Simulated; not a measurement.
# C2H8BSe at 2 levels of theory: results, times and hardware

C2H8BSe (SMILES CB(C)[SeH2+]) has 12 atoms, and is taken here with a charge of +1 and with spin multiplicity 3, which need not be its ground state. A run at the PBE0/def2-TZVPD level (240 basis functions) needed 49 s, on 2 threads of an Intel Xeon at 2.5 GHz (Skylake/Cascade Lake). Every run below took under a minute.

Neighbour distances: B–Se 2.14 Å, B–C 1.53 Å, Se–H 1.48 Å, C–H 1.10 to 1.11 Å. Single point, run with an electronic-structure code. Settings: def2-TZVPD (240 functions); unrestricted. PBE0 took 49 s on 2 threads of an Intel Xeon at 2.5 GHz (Skylake/Cascade Lake). Result: energy −2506.58703 hartree.

Another geometry was used too. Neighbour distances: B–Se 2.09 Å, B–C 1.54 Å, Se–H 1.45 Å, C–H 1.09 to 1.10 Å. Single point, computed with an electronic-structure code. Settings: def2-SVP (114 functions); unrestricted; no search from other starts. r²SCAN-D4 took 8.4 s on 2 threads of an Intel Xeon at 2.5 GHz (Skylake/Cascade Lake). Result: energy −2506.52634 hartree.

The PBE0/def2-TZVPD run was launched with `dft run input.yaml --threads 2 --pin off --max-ram 4350MiB --events-out events.jsonl --progress --plain --runs-dir runs`.

Times are wall-clock times, each measured once on a shared host, where other jobs can slow it. The program was a development build of December 2026, and later builds may differ in speed. Unless noted, its times include a search for a lower state from other starts. The results hold for the settings shown, and need not be converged.
